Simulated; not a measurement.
# B2SiH2OF: results and run times by method

B2SiH2OF (SMILES O=BB[SiH]F) has 7 atoms, and is taken here as neutral and with spin multiplicity 2. A run at the MP2/def2-TZVPP level (194 basis functions) needed 18 s, on 1 thread of an Arm Neoverse N1. Every run below took under a minute.

Neighbour distances include: Si–F 1.61 Å, B–Si 1.90 Å, B–O 1.21 Å, B–B 1.65 Å. Single points, computed with an electronic-structure code. Settings: unrestricted. Each run used 1 thread of an Arm Neoverse N1.

| Method | Basis | Energy (hartree) | Correlation energy (hartree) | Dipole (D) | Wall time | Notes |
| --- | --- | --- | --- | --- | --- | --- |
| PBE0 | def2-TZVPD (215 functions) | −515.24329 | – | 5.18 | 35 s | also forces |
| MP2 | def2-TZVPP (194 functions) | −514.69378 | −0.76539 | – | 18 s | 9 frozen orbitals |
| CCSD(T) | def2-SVP (84 functions) | −514.19995 | −0.65452 | – | 41 s | 9 frozen orbitals |

No ratio to PBE0/def2-TZVPD is drawn for MP2/def2-TZVPP or CCSD(T)/def2-SVP, since the runs differ in settings.

Another geometry was used too. Neighbour distances include: Si–F 1.63 Å, B–Si 1.87 Å, B–O 1.20 Å, B–B 1.62 Å. Single point, run with an electronic-structure code. Settings: def2-SVP (84 functions); unrestricted; no search from other starts. r²SCAN-D4 took 4.5 s on 1 thread of an Arm Neoverse V2. Result: energy −515.09650 hartree.

The MP2/def2-TZVPP run was launched with `dft run input.yaml --threads 1 --pin off --max-ram 2610MiB --events-out events.jsonl --progress --plain --runs-dir runs`.

Times are wall-clock times, each measured once on a shared host, where other jobs can slow it. The times of the program are those of a development build of December 2026. Unless noted, its times include a search for a lower state from other starts. Results belong to these settings; their convergence is not shown here.
